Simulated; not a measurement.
MgB17O26: results and run times by method

The system is a supercell of composition MgB17O26 with a charge of −1 per cell. A run at the HSE06 level (44 atoms, 1×1×1 shifted k mesh) took 23 s, on 8 threads of an Arm Neoverse V2, building on an earlier run. Every run below took under a minute.

Cell: 44 atoms, edges of 7.531, 7.531 and 8.366 Å, angles of 90°, 90° and 120°, 9.34 Å³ per atom. Single points with forces, run with an electronic-structure code. Settings: a 1×1×1 shifted k mesh; no spin polarisation. Hardware for each run: 8 threads of an Arm Neoverse V2.

Method  Basis                         Gap (eV)  Largest force (eV/Å)  Wall time  Notes
PBEsol  PAW (an earlier set), 550 eV  3.68      0.016                 3.6 s
r²SCAN  PAW (an earlier set), 500 eV  4.37      0.294                 4.5 s
HSE06   PAW (an earlier set), 420 eV  5.25      0.447                 23 s       started from an earlier run; also populations and analysis of states

No ratio to PBEsol is drawn for r²SCAN or HSE06, since the runs differ in settings.

The HSE06 run was launched with:
    dft run input.yaml --threads 8 --pin off --max-ram 19783MiB --backend cpu --events-out ev --progress --plain --runs-dir out

Each time is the wall time of a single run on a shared host, where other jobs can slow it. The program was a development build of December 2026, and later builds may differ in speed. Gaps lie between the cell's highest filled and lowest empty level on the k mesh. The 1×1×1 mesh is coarse, and a denser one would cost more. The results hold for the settings shown, and need not be converged.
